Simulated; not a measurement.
# Timings for In9As9H26: PBE and PBE0

In9As9H26 has 44 atoms, and is taken here as neutral and with spin multiplicity 3, which need not be its ground state. A run at the PBE0-D4/def2-SVP level (652 basis functions) needed 29 s, on one NVIDIA H100 GPU and 4 threads of an AMD EPYC 7R13 (Zen 3). Every run below took under a minute.

Neighbour distances: In–As 2.62 to 2.79 Å, In–H 1.73 to 1.75 Å, As–H 1.53 to 1.54 Å. Single points, computed with an electronic-structure code. Settings: def2-SVP (652 functions); unrestricted; no search from other starts; density fitting; core potential. Hardware for each run: one NVIDIA H100 GPU and 4 threads of an AMD EPYC 7R13 (Zen 3).
- PBE-D4 (started from an earlier run): 13 s; energy −21844.41773 hartree
- PBE0-D4: 29 s; energy −21845.02892 hartree

No cost ratio is given, since the runs differ in settings.

The PBE0-D4 run was launched with `dft run in.yaml --threads 4 --pin off --events-out ev --progress --plain --max-ram 66560MiB --backend cuda --devices 0, --max-vram 37GiB`.

Each time is the wall time of a single run on a shared host, where other jobs can slow it. Other jobs may have used the GPU too. The times of the program are those of a development build of December 2026. Results belong to these settings; their convergence is not shown here.
